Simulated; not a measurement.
# The cost of calculations on CH3GeN

CH3GeN has 6 atoms, and is taken here as neutral and with spin multiplicity 3, which need not be its ground state. A run at the PBE0-D4/def2-TZVP level (128 basis functions) finished in 24 s, on 4 threads of an Intel Xeon at 2.5 GHz. Every run below took under a minute.

Neighbour distances: Ge–C 1.92 Å, C–N 1.16 Å, Ge–H 1.52 Å. Single points, computed with an electronic-structure code. Settings: def2-TZVP (128 functions); unrestricted; no search from other starts. Each one ran with 4 threads of an Intel Xeon at 2.5 GHz.
- PBE-D4 (started from an earlier run): 12 s; energy −2171.01304 hartree
- r²SCAN-D4 (started from an earlier run): 29 s; energy −2171.38746 hartree
- PBE0-D4: 24 s; energy −2171.07389 hartree

No ratio to PBE-D4 is drawn for r²SCAN-D4 or PBE0-D4, because of different settings or a start from an earlier run.

The PBE0-D4 run was launched with `dft run in.yaml --threads 4 --pin off --events-out ev --progress --plain --max-ram 3916MiB`.

Times are wall-clock times, each measured once on a shared host, where other jobs can slow it. The program was a development build of December 2026, and later builds may differ in speed. The results hold for the settings shown, and need not be converged.
